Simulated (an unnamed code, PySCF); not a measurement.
How long does CCSD(T) take for C6H8SSi?

C6H8SSi (SMILES S[SiH2]c1ccccc1) has 16 atoms, and is taken here as neutral and with spin multiplicity 1. A run at the CCSD(T)/def2-SVP level (160 basis functions) finished in 49 s in the unnamed code, on 4 threads of an Arm Neoverse V1. Every run below took under a minute.

Neighbour distances include: Si–S 2.17 Å, Si–C 1.89 Å, C–C 1.40 to 1.41 Å, S–H 1.36 Å. Single points, computed with the unnamed code. Hardware for each run: 4 threads of an Arm Neoverse V1.

Method   Basis                       Energy (hartree)  Correlation energy (hartree)  Wall time  Notes
MP2      def2-TZVPP (382 functions)  −919.71495        −1.24726                      16 s       16 frozen orbitals
CCSD(T)  def2-SVP (160 functions)    −919.09995        −1.12130                      49 s       16 frozen orbitals

No cost ratio is given, since the runs differ in settings.

Another geometry was used too. Neighbour distances include: Si–S 2.15 Å, Si–C 1.88 Å, C–C 1.38 to 1.39 Å, S–H 1.32 Å. NMR calculation with fields on a grid, computed with PySCF 2.14.0 (with in-house routines). Settings: pcSseg-1 (190 functions); density fitting; ωB97X. Result: mean C shielding 51.5 ppm, mean H shielding 25.59 ppm, HOMO–LUMO gap 10.87 eV.

Another geometry was used too. Neighbour distances include: Si–S 2.16 Å, Si–C 1.88 Å, C–C 1.38 to 1.39 Å, S–H 1.32 Å. Single point, run with the unnamed code. Settings: def2-SVP (160 functions); no search from other starts. r²SCAN-D4 took 2.8 s on 4 threads of an Arm Neoverse V1. Result: energy −920.59244 hartree.

The CCSD(T)/def2-SVP run was launched with:
    dft run input.yaml --threads 4 --pin off --max-ram 7830MiB --events-out events.jsonl --progress --plain --runs-dir runs

Times are wall-clock times, each measured once on a shared host, where other jobs can slow it. The times of the unnamed code are those of a development build of December 2026. Unless noted, its times include a search for a lower state from other starts. Results belong to these settings; their convergence is not shown here.
